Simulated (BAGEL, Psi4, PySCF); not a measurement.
# CH4P2: PBE, MP2 and more

CH4P2 (SMILES C=PP) has 7 atoms, and is taken here as neutral and with spin multiplicity 1.

Neighbour distances: P–P 2.21 Å, C–P 1.67 Å, P–H 1.39 Å, C–H 1.08 Å. Single points with forces, computed with Psi4 1.11. Settings: aug-cc-pVDZ (113 functions). Each one ran with 1 thread of an Intel Xeon 6975P-C (Granite Rapids).

| Method | Energy (hartree) | HOMO–LUMO gap (eV) | Dipole (D) | Wall time |
| --- | --- | --- | --- | --- |
| PBE | −722.80425 | 3.33 | 1.62 | 52 s |
| TPSS | −723.23683 | 3.52 | 1.69 | 96 s |

On like hardware and at like settings, TPSS took about 1.8 times as long as PBE.

The geometry is the same as above. Single points, computed with BAGEL 1.2.2. Settings: aug-cc-pVDZ (113 functions); density fitting with qzvpp-jkfit. Each run used 1 thread of an Intel Xeon at 2.6 GHz (Ice Lake).

| Method | Energy (hartree) | HOMO–LUMO gap (eV) | Dipole (D) |
| --- | --- | --- | --- |
| HF | −721.63405 | 10.80 | 1.86 |
| PBE0 | −722.86911 | 5.27 | 1.69 |

The geometry is the same as above. Single point, run with PySCF 2.14.0. Settings: 6-311+G* (94 functions); density fitting; MP2 (11 frozen orbitals). Result: energy −721.98904 hartree, correlation energy −0.35481 hartree.

The MP2/6-311+G* run was launched with `OMP_NUM_THREADS=1 python input.py`.

Times are wall-clock times, each measured once on a host shared with other jobs, which makes it rough. Results belong to these settings; their convergence is not shown here.
